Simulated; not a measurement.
GaH4F at 2 levels of theory: results, times and hardware

GaH4F has 6 atoms, and is taken here as neutral and with spin multiplicity 1. A geometry optimisation at the B3LYP/def2-SVP level (66 basis functions) needed 23 s, on 1 thread of an Arm Neoverse V1.

Neighbour distances at the start: Ga–F 1.74 Å, Ga–H 1.56 Å, H–H 0.72 Å. No bond of normal length joins GaH2F and H2, which come within 2.13 Å. Geometry optimisation, run with an electronic-structure code. Settings: def2-SVP (66 functions). B3LYP took 23 s on 1 thread of an Arm Neoverse V1. Result: energy −2026.82081 hartree, dipole 2.07 D.

Neighbour distances at the start: Ga–F 1.78 Å, Ga–H 1.55 Å, H–H 0.71 Å. No bond of normal length joins GaH2F and H2, which come within 2.19 Å. Geometry optimisation, run with an electronic-structure code. Settings: def2-SVP (66 functions). r²SCAN-D4 took 6.6 s on 2 threads of an Intel Xeon 6975P-C (Granite Rapids). Result: energy −2026.71249 hartree, dipole 2.10 D.

The B3LYP run was launched with:
    dft run input.yaml --threads 1 --pin off --max-ram 2048MiB --backend cpu --events-out ev --progress --plain --runs-dir out

Times are wall-clock times, each measured once on a shared host, where other jobs can slow it. The program was a development build of December 2026, and later builds may differ in speed. Unless noted, its times include a search for a lower state from other starts. Results belong to these settings; their convergence is not shown here.
